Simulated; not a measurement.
# How long does CCSD(T) take for C4H8B2Si?

C4H8B2Si (SMILES BC1=CC([SiH3])=CB1) has 15 atoms, and is taken here as neutral and with spin multiplicity 1. A run at the CCSD(T)/def2-SVP level (142 basis functions) took 80 s, on 2 threads of an Intel Xeon at 2.5 GHz (Skylake/Cascade Lake). Every run below took under five minutes.

Neighbour distances include: Si–C 1.89 Å, C–C 1.37 to 1.51 Å, B–C 1.54 to 1.60 Å, Si–H 1.50 to 1.51 Å. Single points, run with an electronic-structure code. Each one ran with 2 threads of an Intel Xeon at 2.5 GHz (Skylake/Cascade Lake).

| Method | Basis | Energy (hartree) | Correlation energy (hartree) | Wall time | Notes |
| --- | --- | --- | --- | --- | --- |
| MP2 | def2-TZVPP (340 functions) | −495.37707 | −0.93455 | 50 s | 11 frozen orbitals |
| CCSD(T) | def2-SVP (142 functions) | −494.99758 | −0.87697 | 80 s | 11 frozen orbitals |

No cost ratio is given, since the runs differ in settings.

Another geometry was used too. Neighbour distances include: Si–C 1.88 Å, C–C 1.35 to 1.48 Å, B–C 1.53 to 1.59 Å, Si–H 1.46 to 1.47 Å. Single point, run with an electronic-structure code. Settings: def2-SVP (142 functions); no search from other starts. r²SCAN-D4 took 8.2 s on 2 threads of an Intel Xeon at 2.5 GHz (Skylake/Cascade Lake). Result: energy −495.93353 hartree, HOMO–LUMO gap 2.15 eV.

The CCSD(T)/def2-SVP run was launched with `dft run input.yaml --threads 2 --pin off --max-ram 5220MiB --events-out events.jsonl --progress --plain --runs-dir runs`.

Each time is the wall time of a single run on a shared host, where other jobs can slow it. The times of the program are those of a development build of December 2026. Unless noted, its times include a search for a lower state from other starts. Results belong to these settings; their convergence is not shown here.
